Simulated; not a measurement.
# C2H8SiSn at 2 levels of theory: results, times and hardware

C2H8SiSn (SMILES C[SiH]=[SnH][CH3]) has 12 atoms, and is taken here as neutral and with spin multiplicity 1. A run at the r²SCAN-D4/def2-SVP level (112 basis functions) finished in 2.6 s, on 2 threads of an Arm Neoverse V2.

Neighbour distances include: Sn–Si 2.57 Å, Sn–C 2.26 Å, Si–C 1.91 Å, Sn–H 1.83 Å. Single points, computed with an electronic-structure code. Hardware for each run: 2 threads of an Arm Neoverse V2.
- r²SCAN-D4 (def2-SVP, 112 functions; no search from other starts; core potential): 2.6 s; energy −584.59860 hartree
- HF (STO-3G, 54 functions): 0.44 s; energy −6328.28394 hartree

No cost ratio is given, since the runs differ in settings.

The r²SCAN-D4/def2-SVP run was launched with `dft run input.yaml --threads 2 --pin off --max-ram 4350MiB --events-out events.jsonl --progress --plain --runs-dir runs`.

Times are wall-clock times, each measured once on a shared host, where other jobs can slow it. The program was a development build of December 2026, and later builds may differ in speed. Unless noted, its times include a search for a lower state from other starts. Results belong to these settings; their convergence is not shown here.
